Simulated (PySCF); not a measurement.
# Timings for C8H10O: WP04 and CAM-B3LYP

C8H10O (SMILES C#CC1C=C(CC)OC1) has 19 atoms, and is taken here as neutral and with spin multiplicity 1. An NMR calculation at the CAM-B3LYP/pcSseg-1 level (203 basis functions) needed 41 s in PySCF, on 1 thread of an AMD EPYC 7B13 (Zen 3).

Neighbour distances: C–O 1.37 to 1.42 Å, C–C 1.20 to 1.55 Å, C–H 1.05 to 1.10 Å. NMR calculations, computed with PySCF 2.14.0 (with in-house routines). Settings: density fitting. Hardware for each run: 1 thread of an AMD EPYC 7B13 (Zen 3).
- CAM-B3LYP (pcSseg-1, 203 functions; continuum solvent, dimethylsulfoxide): 41 s; mean C shielding 109.8 ppm, mean H shielding 28.92 ppm, HOMO–LUMO gap 9.48 eV
- WP04 (cc-pVDZ, 176 functions): 27 s; mean C shielding 120.9 ppm, mean H shielding 29.45 ppm, HOMO–LUMO gap 6.00 eV

No ratio is drawn from the two times, since the runs differ in settings.

Each time is the wall time of a single run on a shared host, where other jobs can slow it. The results hold for the settings shown, and need not be converged.
